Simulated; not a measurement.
# Timings for AlNH4OCl2: PBE, CCSD(T) and more

AlNH4OCl2 has 9 atoms, and is taken here as neutral and with spin multiplicity 1. A run at the CCSD(T)/def2-TZVPP level (244 basis functions) finished in 97 s, on 4 threads of an Arm Neoverse V2. Every run below took under five minutes.

Neighbour distances include: Al–Cl 2.10 to 2.11 Å, Al–O 1.88 Å, Al–N 1.87 Å, O–H 0.96 to 1.13 Å. The geometry comes from a search for a transition state. Single points, run with an electronic-structure code. Hardware for each run: 4 threads of an Arm Neoverse V2.

| Method | Basis | Energy (hartree) | Correlation energy (hartree) | HOMO–LUMO gap (eV) | Wall time | Notes |
| --- | --- | --- | --- | --- | --- | --- |
| BLYP-D4 | def2-TZVPP (244 functions) | −1295.50406 | – | – | 1.6 s |  |
| PBE-D4 | def2-TZVPP (244 functions) | −1294.87294 | – | – | 1.7 s |  |
| B97M-V | def2-TZVPP (244 functions) | −1295.19769 | – | – | 6.5 s |  |
| r²SCAN-D4 | def2-TZVPP (244 functions) | −1295.38196 | – | – | 3.5 s |  |
| HF | STO-3G (41 functions) | −1278.32827 | – | – | 0.10 s |  |
| B3LYP-D4 | def2-TZVPP (244 functions) | −1295.59419 | – | – | 2.5 s |  |
| PBE0-D4 | def2-TZVPP (244 functions) | −1294.97420 | – | 8.46 | 2.6 s |  |
| ωB97M-V | def2-TZVPP (244 functions) | −1295.42326 | – | – | 7.0 s |  |
| B2PLYP | def2-TZVPP (244 functions) | −1295.06243 | – | – | 4.1 s | 17 frozen orbitals |
| MP2 | def2-QZVPP (444 functions) | −1293.92779 | −1.02233 | – | 14 s | 17 frozen orbitals |
| RPA@PBE | def2-TZVPP (244 functions) | −1294.30379 | −1.49449 | – | 3.9 s | 17 frozen orbitals |
| CCSD(T) | def2-TZVPP (244 functions) | −1293.88641 | −1.01993 | – | 97 s | 17 frozen orbitals |

With matching settings and hardware, B2PLYP/def2-TZVPP took about 2.4 times as long as PBE-D4/def2-TZVPP, RPA@PBE/def2-TZVPP about 2.3 times and CCSD(T)/def2-TZVPP about 57 times. No ratio to PBE-D4/def2-TZVPP is drawn for MP2/def2-QZVPP, since the runs differ in settings.

The CCSD(T)/def2-TZVPP run was launched with `dft run in.yaml --threads 4 --pin off --events-out ev --progress --plain --max-ram 9574MiB`.

Times are wall-clock times, each measured once on a shared host, where other jobs can slow it. The program was a development build of December 2026, and later builds may differ in speed. Unless noted, its times include a search for a lower state from other starts. The results hold for the settings shown, and need not be converged.
